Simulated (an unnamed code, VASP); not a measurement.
# TaAgO3 at 2 levels of theory: results, times and hardware

The system is a crystal of composition TaAgO3. A relaxation of cell and atoms at the r²SCAN+rVV10 level (5 atoms, 8×4×6 k mesh) took 2.3 min in the unnamed code, on 2 threads of an Intel Xeon Platinum 8488C (Sapphire Rapids).

Starting cell: 5 atoms, space group P2/m, edges of 3.073, 5.718 and 3.874 Å, angles of 80.7°, 90° and 90°, 13.44 Å³ per atom. Relaxation of cell and atoms, computed with the unnamed code. Further output: fields on a grid. Settings: plane waves to 500 eV with PAW; an 8×4×6 k mesh; no spin polarisation. r²SCAN+rVV10 took 2.3 min on 2 threads of an Intel Xeon Platinum 8488C (Sapphire Rapids). Result: relaxed volume 13.14 Å³/atom, gap 1.74 eV.

The cell is the same as at the start above. Single point with forces and stress, computed with VASP 6.6.1. Settings: plane waves to 600 eV with PAW (Ag, O, Ta_pv); a 6×6×6 k mesh; no spin polarisation; PBEsol. Result: gap 1.33 eV, pressure 0.4 GPa, largest force 0.093 eV/Å.

The r²SCAN+rVV10 run was launched with `dft run input.yaml --threads 2 --pin off --max-ram 2211MiB --backend cpu --events-out ev --progress --plain --runs-dir out`.

Each time is the wall time of a single run on a shared host, where other jobs can slow it. The times of the unnamed code are those of a development build of December 2026. Gaps are read on the k mesh, which can miss the band edges. The results hold for the settings shown, and need not be converged.
